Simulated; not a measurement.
# What PBE and CCSD(T) cost for CH6FOSi

CH6FOSi has 10 atoms, and is taken here with a charge of −1 and with spin multiplicity 1. A run at the CCSD(T)/def2-TZVPPD level (267 basis functions) needed 55 s, on 4 threads of an Intel Xeon 6975P-C (Granite Rapids). Every run below took under a minute.

Neighbour distances include: Si–F 1.73 Å, Si–O 1.80 Å, C–O 1.37 Å, Si–H 1.50 to 1.52 Å. Single points, run with an electronic-structure code. Each run used 4 threads of an Intel Xeon 6975P-C (Granite Rapids).

| Method | Basis | Energy (hartree) | Correlation energy (hartree) | HOMO–LUMO gap (eV) | Wall time | Notes |
| --- | --- | --- | --- | --- | --- | --- |
| PBE-D4 | def2-TZVPPD (267 functions) | −506.09845 | – | – | 1.2 s |  |
| revPBE-D4 | def2-TZVPPD (267 functions) | −506.36499 | – | – | 1.6 s |  |
| B97M-V | def2-TZVPPD (267 functions) | −506.34789 | – | – | 4.4 s |  |
| r²SCAN-D4 | def2-TZVPPD (267 functions) | −506.34975 | – | – | 2.1 s |  |
| HF | STO-3G (30 functions) | −498.19985 | – | – | 0.10 s |  |
| B3LYP-D4 | def2-TZVPPD (267 functions) | −506.52322 | – | – | 1.9 s |  |
| HSE06-D4 | def2-TZVPPD (267 functions) | −506.11423 | – | – | 2.0 s |  |
| PBE0-D4 | def2-TZVPPD (267 functions) | −506.13184 | – | 5.99 | 1.9 s |  |
| B2PLYP | def2-TZVPPD (267 functions) | −506.21941 | – | – | 4.0 s | 8 frozen orbitals |
| MP2 | def2-QZVPPD (469 functions) | −505.69298 | −0.90531 | – | 14 s | 8 frozen orbitals |
| CCSD(T) | def2-TZVPPD (267 functions) | −505.67318 | −0.90412 | – | 55 s | 8 frozen orbitals |

At the same numerical settings on the same kind of machine, PBE0-D4/def2-TZVPPD took about 1.6 times as long as PBE-D4/def2-TZVPPD, B2PLYP/def2-TZVPPD about 3.3 times and CCSD(T)/def2-TZVPPD about 46 times. No ratio to PBE-D4/def2-TZVPPD is drawn for MP2/def2-QZVPPD, since the runs differ in settings.

The CCSD(T)/def2-TZVPPD run was launched with `dft run in.yaml --threads 4 --pin off --events-out ev --progress --plain --max-ram 9574MiB`.

Times are wall-clock times, each measured once on a shared host, where other jobs can slow it. The program was a development build of December 2026, and later builds may differ in speed. Unless noted, its times include a search for a lower state from other starts. The results hold for the settings shown, and need not be converged.
